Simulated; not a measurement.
# Timings for Li4H4O4: PBE, CCSD(T) and more

Li4H4O4 has 12 atoms, and is taken here as neutral and with spin multiplicity 1. A run at the CCSD(T)/def2-SVP level (112 basis functions) needed 9.0 s, on 4 threads of an Arm Neoverse V2, building on an earlier run. Every run below took under ten seconds.

Neighbour distances: Li–O 1.79 Å, Li–Li 3.08 Å, O–H 0.97 Å. Single points, computed with an electronic-structure code. Settings: no search from other starts; started from an earlier run. Hardware for each run: 4 threads of an Arm Neoverse V2.

| Method | Basis | Energy (hartree) | Correlation energy (hartree) | HOMO–LUMO gap (eV) | Dipole (D) | Wall time | Notes |
| --- | --- | --- | --- | --- | --- | --- | --- |
| LDA | def2-TZVP (204 functions) | −331.16921 | – | 4.63 | – | 0.85 s |  |
| PBE-D4 | def2-TZVP (204 functions) | −333.48099 | – | 4.49 | 0.02 | 1.6 s | also forces |
| B97M-V | def2-TZVP (204 functions) | −333.88275 | – | 4.92 | – | 6.0 s |  |
| r²SCAN-D4 | def2-TZVP (204 functions) | −333.71695 | – | 5.37 | – | 2.5 s |  |
| PBE0-D4 | def2-TZVP (204 functions) | −333.48817 | – | 6.73 | – | 1.7 s |  |
| r²SCAN0-D4 | def2-TZVP (204 functions) | −333.66584 | – | 7.32 | – | 2.7 s |  |
| MP2 | def2-TZVP (204 functions) | −333.24356 | −1.17816 | – | – | 1.3 s | 4 frozen orbitals |
| CCSD(T) | def2-SVP (112 functions) | −332.55395 | −0.87441 | – | – | 9.0 s | 4 frozen orbitals |

No ratio to PBE-D4/def2-TZVP is drawn for the higher levels, since the runs differ in settings.

The CCSD(T)/def2-SVP run was launched with `dft run in.yaml --threads 4 --pin off --events-out ev --progress --plain --max-ram 4787MiB`.

Each time is the wall time of a single run on a host shared with other jobs, which makes it rough. The times of the program are those of a development build of December 2026. Results belong to these settings; their convergence is not shown here.
